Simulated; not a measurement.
# How long does RPA@PBE take for C6H18Hf2S?

C6H18Hf2S has 27 atoms, and is taken here as neutral and with spin multiplicity 1. A run at the RPA@PBE/def2-SVP level (256 basis functions) took 18 s, on 4 threads of an Arm Neoverse V2, building on an earlier run. Every run below took under a minute.

Neighbour distances: Hf–Hf 3.78 Å, Hf–S 2.45 Å, Hf–C 2.21 Å, C–H 1.11 Å. Single points, computed with an electronic-structure code. Settings: no search from other starts; core potential; started from an earlier run. Each run used 4 threads of an Arm Neoverse V2.

| Method | Basis | Energy (hartree) | Correlation energy (hartree) | HOMO–LUMO gap (eV) | Wall time | Notes |
| --- | --- | --- | --- | --- | --- | --- |
| PBE-D4 | def2-SVP (256 functions) | −733.01668 | – | 3.81 | 4.9 s |  |
| r²SCAN-D4 | def2-TZVP (411 functions) | −733.78883 | – | 4.32 | 15 s |  |
| HF | def2-TZVP (411 functions) | −730.37634 | – | 12.09 | 12 s |  |
| B3LYP-D4 | def2-TZVP (411 functions) | −734.02179 | – | 5.48 | 15 s |  |
| PBE0-D4 | def2-SVP (256 functions) | −733.03681 | – | 5.88 | 8.5 s |  |
| MP2 | def2-SVP (256 functions) | −731.42101 | −1.47571 | – | 7.0 s | 11 frozen orbitals |
| RPA@PBE | def2-SVP (256 functions) | −732.28033 | −2.43608 | – | 18 s | 11 frozen orbitals |

No ratio to PBE-D4/def2-SVP is drawn for the higher levels, because of different settings or a start from an earlier run.

The RPA@PBE/def2-SVP run was launched with `dft run in.yaml --threads 4 --pin off --events-out ev --progress --plain --max-ram 6963MiB`.

Times are wall-clock times, each measured once on a host shared with other jobs, which makes it rough. The times of the program are those of a development build of December 2026. Results belong to these settings; their convergence is not shown here.
